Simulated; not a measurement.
# What PBEsol and HSE06 cost for In31GeAs32

The system is a supercell of composition In31GeAs32. A run at the HSE06 level (64 atoms, 1×1×1 shifted k mesh) needed 2.8 min, on one NVIDIA GB300 GPU and 8 threads of an Arm Neoverse V2. Every run below took under five minutes.

Cell: 64 atoms, edges of 12.175 Å, angles of 90°, 28.20 Å³ per atom. Single point with forces, populations and analysis of states, computed with an electronic-structure code. Settings: plane waves to 420 eV with PAW; a 1×1×1 shifted k mesh; spin-polarised; symmetry off. HSE06 took 2.8 min on one NVIDIA GB300 GPU and 8 threads of an Arm Neoverse V2. Result: largest force 0.071 eV/Å.

At one k point in this cell, the results of HSE06 may be off.

Starting cell: 64 atoms, edges of 12.175 Å, angles of 90°, 28.20 Å³ per atom. Its atoms' positions may differ from those above. Relaxation of the atoms, run with an electronic-structure code. Further output: populations. Settings: plane waves to 420 eV with PAW; a 1×1×1 shifted k mesh; spin-polarised; symmetry off. PBEsol took 14 s on one NVIDIA GB300 GPU and 8 threads of an Arm Neoverse V2. Result: gap 0.08 eV, net moment 0.97 μB.

The HSE06 run was launched with `dft run in.yaml --threads 8 --pin off --max-ram 118750MiB --runs-dir r --events-out ev --progress --plain --backend cuda --devices 0,`.

Times are wall-clock times, each measured once on a host shared with other jobs, which makes it rough. Other jobs may have used the GPU too. The times of the program are those of a development build of December 2026. With spin, its times can include a search for a lower state. Gaps lie between the cell's highest filled and lowest empty level on the k mesh. The results hold for the settings shown, and need not be converged.
